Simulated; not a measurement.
# AlBH5S at 6 levels of theory: results, times and hardware

AlBH5S (SMILES [BH2][AlH][SH2+]) has 8 atoms, and is taken here with a charge of +1 and with spin multiplicity 1. A run at the CCSD(T)/def2-TZVPP level (185 basis functions) finished in 21 s, on 2 threads of an Arm Neoverse V2. Every run below took under a minute.

Neighbour distances include: Al–S 2.44 Å, Al–B 2.12 Å, S–H 1.35 Å, Al–H 1.57 Å. Single points, run with an electronic-structure code. Settings: def2-TZVPP (185 functions). Each one ran with 2 threads of an Arm Neoverse V2.

| Method | Energy (hartree) | Correlation energy (hartree) | HOMO–LUMO gap (eV) | Wall time | Notes |
| --- | --- | --- | --- | --- | --- |
| PBE-D4 | −667.83688 | – | – | 1.6 s |  |
| r²SCAN-D4 | −668.11906 | – | – | 3.1 s |  |
| B3LYP-D4 | −668.25704 | – | – | 1.8 s |  |
| PBE0-D4 | −667.90466 | – | 5.52 | 1.9 s |  |
| ωB97M-V | −668.12853 | – | – | 7.5 s |  |
| CCSD(T) | −667.21416 | −0.41406 | – | 21 s | 11 frozen orbitals |

With matching settings and hardware, r²SCAN-D4 took about 1.9 times as long as PBE-D4, ωB97M-V about 4.7 times and CCSD(T) about 13 times.

The CCSD(T) run was launched with `dft run in.yaml --threads 2 --pin off --events-out ev --progress --plain --max-ram 4352MiB`.

Each time is the wall time of a single run on a host shared with other jobs, which makes it rough. The program was a development build of December 2026, and later builds may differ in speed. Unless noted, its times include a search for a lower state from other starts. Results belong to these settings; their convergence is not shown here.
